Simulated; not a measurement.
Timings for LiSr4Y2Ru2O12: PBE and r²SCAN

The system is a periodic cell of composition LiSr4Y2Ru2O12. A run at the r²SCAN level (21 atoms, 6×6×4 k mesh) needed 8.3 min, on 2 threads of an Arm Neoverse V2. Every run below took under ten minutes.

Cell: 21 atoms, space group P1, edges of 5.741, 6.048 and 8.305 Å, angles of 88.4°, 88.7° and 89.1°, 13.72 Å³ per atom. Single points with forces, stress, populations and field gradients, computed with an electronic-structure code. Settings: a 6×6×4 k mesh; no spin polarisation. Hardware for each run: 2 threads of an Arm Neoverse V2.

Method  Basis        Gap (eV)  Pressure (GPa)  Largest force (eV/Å)  Wall time
PBE     PAW, 420 eV  none      −2.2            0.210                 3.5 min
r²SCAN  PAW, 500 eV  none      −5.3            0.405                 8.3 min

No cost ratio is given, since the runs differ in settings.

The r²SCAN run was launched with:
    dft run input.yaml --threads 2 --pin off --max-ram 5120MiB --backend cpu --events-out ev --progress --plain --runs-dir out

Each time is the wall time of a single run on a host shared with other jobs, which makes it rough. The times of the program are those of a development build of December 2026. The results hold for the settings shown, and need not be converged.
